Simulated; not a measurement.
# Timings for Ga8N8: PBE, PBE0 and more

Ga8N8 has 16 atoms, and is taken here with a charge of +1 and with spin multiplicity 2. A run at the PBE0-D4/def2-TZVP level (632 basis functions) needed 37 s, on one NVIDIA H100 GPU and 2 threads of an AMD EPYC 7R13 (Zen 3).

Neighbour distances: Ga–Ga 2.74 to 2.87 Å, Ga–N 1.75 to 1.99 Å. Single points, computed with an electronic-structure code. Settings: def2-TZVP (632 functions); unrestricted; no search from other starts; density fitting. Each one ran with one NVIDIA H100 GPU and 2 threads of an AMD EPYC 7R13 (Zen 3).
- PBE-D4 (started from an earlier run): 23 s; energy −15834.05775 hartree
- revPBE-D4 (started from an earlier run): 37 s; energy −15835.64455 hartree
- PBE0-D4: 37 s; energy −15834.28304 hartree

No ratio to PBE-D4 is drawn for PBE0-D4, since the runs differ in settings. A busy host probably lengthened the runs of PBE-D4 and PBE0-D4.

The PBE0-D4 run was launched with `dft run in.yaml --threads 2 --pin off --events-out ev --progress --plain --max-ram 32768MiB --backend cuda --devices 0, --max-vram 18GiB`.

Each time is the wall time of a single run on a shared host, where other jobs can slow it. Other jobs may have used the GPU too. The program was a development build of December 2026, and later builds may differ in speed. The results hold for the settings shown, and need not be converged.
